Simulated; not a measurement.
# How long does r²SCAN take for C2H8N2OSi2?

C2H8N2OSi2 (SMILES O=CN1[SiH2]CN[SiH2]1) has 15 atoms, and is taken here as neutral and with spin multiplicity 1. A run at the r²SCAN-D4/def2-SVP level (146 basis functions) needed 2.9 s, on 4 threads of an Arm Neoverse V1. Every run below took under ten seconds.

Neighbour distances include: Si–N 1.71 to 1.77 Å, Si–C 1.91 Å, C–O 1.21 Å, C–N 1.33 to 1.45 Å. Single points, run with an electronic-structure code. Each one ran with 4 threads of an Arm Neoverse V1.

| Method | Basis | Energy (hartree) | Wall time | Notes |
| --- | --- | --- | --- | --- |
| r²SCAN-D4 | def2-SVP (146 functions) | −844.22865 | 2.9 s | no search from other starts |
| HF | STO-3G (51 functions) | −832.06488 | 0.32 s |  |

No ratio is drawn from the two times, since the runs differ in settings.

The r²SCAN-D4/def2-SVP run was launched with `dft run input.yaml --threads 4 --pin off --max-ram 7830MiB --events-out events.jsonl --progress --plain --runs-dir runs`.

Each time is the wall time of a single run on a shared host, where other jobs can slow it. The times of the program are those of a development build of December 2026. Unless noted, its times include a search for a lower state from other starts. Results belong to these settings; their convergence is not shown here.
